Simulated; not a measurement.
# Timings for C2H6F2Si: PBE, PBE0 and more

C2H6F2Si has 11 atoms, and is taken here as neutral and with spin multiplicity 3, which need not be its ground state. A run at the PBE0-D4/def2-TZVP level (197 basis functions) needed 34 s, on 4 threads of an Intel Xeon at 2.5 GHz. Every run below took under a minute.

Neighbour distances: Si–F 1.62 Å, Si–C 1.85 Å, C–H 1.10 Å. Single points, computed with an electronic-structure code. Settings: def2-TZVP (197 functions); unrestricted; no search from other starts. Hardware for each run: 4 threads of an Intel Xeon at 2.5 GHz.

| Method | Energy (hartree) | Wall time | Notes |
| --- | --- | --- | --- |
| PBE-D4 | −568.56456 | 20 s | started from an earlier run |
| r²SCAN-D4 | −568.84704 | 32 s | started from an earlier run |
| PBE0-D4 | −568.58657 | 34 s |  |

No ratio to PBE-D4 is drawn for r²SCAN-D4 or PBE0-D4, because of different settings or a start from an earlier run.

The PBE0-D4 run was launched with `dft run in.yaml --threads 4 --pin off --events-out ev --progress --plain --max-ram 3916MiB`.

Each time is the wall time of a single run on a host shared with other jobs, which makes it rough. The program was a development build of December 2026, and later builds may differ in speed. Results belong to these settings; their convergence is not shown here.
